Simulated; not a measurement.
# C3H7AlCl2 at 2 levels of theory: results, times and hardware

C3H7AlCl2 (SMILES CC[CH2][Al]([Cl])[Cl]) has 13 atoms, and is taken here as neutral and with spin multiplicity 3, which need not be its ground state. A run at the PBE0/def2-SVPD level (194 basis functions) finished in 26 s, on 2 threads of an Arm Neoverse V1.

Neighbour distances: Al–Cl 2.10 Å, Al–C 1.94 Å, C–C 1.52 to 1.53 Å, C–H 1.10 to 1.11 Å. Single point, computed with an electronic-structure code. Settings: def2-SVPD (194 functions); unrestricted. PBE0 took 26 s on 2 threads of an Arm Neoverse V1. Result: energy −1280.31850 hartree.

Another geometry was used too. Neighbour distances: Al–Cl 2.04 Å, Al–C 2.01 Å, C–C 1.52 to 1.53 Å, C–H 1.09 to 1.10 Å. Single point, computed with an electronic-structure code. Settings: def2-SVP (131 functions); unrestricted; no search from other starts. r²SCAN-D4 took 7.5 s on 2 threads of an Arm Neoverse V1. Result: energy −1280.70258 hartree.

The PBE0/def2-SVPD run was launched with `dft run input.yaml --threads 2 --pin off --max-ram 6090MiB --events-out events.jsonl --progress --plain --runs-dir runs`.

Times are wall-clock times, each measured once on a shared host, where other jobs can slow it. The program was a development build of December 2026, and later builds may differ in speed. Unless noted, its times include a search for a lower state from other starts. Results belong to these settings; their convergence is not shown here.
